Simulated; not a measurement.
# The cost of calculations on K2MgF4

The system is a crystal of composition K2MgF4. A relaxation of cell and atoms at the r²SCAN+rVV10 level (7 atoms, 6×6×6 k mesh) took 61 s, on 4 threads of an Arm Neoverse V2. Every run below took under five minutes.

Starting cell: 7 atoms, space group I-42m, edges of 6.255 Å, angles of 121.1°, 121.1° and 88.1°, 24.28 Å³ per atom. Relaxation of cell and atoms, computed with an electronic-structure code. Settings: plane waves to 500 eV with PAW; a 6×6×6 k mesh; no spin polarisation. r²SCAN+rVV10 took 61 s on 4 threads of an Arm Neoverse V2. Result: relaxed volume 23.12 Å³/atom, gap 6.50 eV.

Starting cell: 7 atoms, space group I-42m, edges of 5.796 Å, angles of 132.9°, 132.9° and 68.8°, 14.65 Å³ per atom. Relaxation of cell and atoms, run with an electronic-structure code. Settings: plane waves to 420 eV with PAW; a 6×6×6 k mesh; no spin polarisation. PBEsol took 68 s on 4 threads of an Arm Neoverse V2. Result: relaxed volume 24.28 Å³/atom, gap 5.87 eV.

The r²SCAN+rVV10 run was launched with `dft run input.yaml --threads 4 --pin off --max-ram 4608MiB --backend cpu --events-out ev --progress --plain --runs-dir out`.

Times are wall-clock times, each measured once on a shared host, where other jobs can slow it. The times of the program are those of a development build of December 2026. Gaps are read on the k mesh, which can miss the band edges. The results hold for the settings shown, and need not be converged.
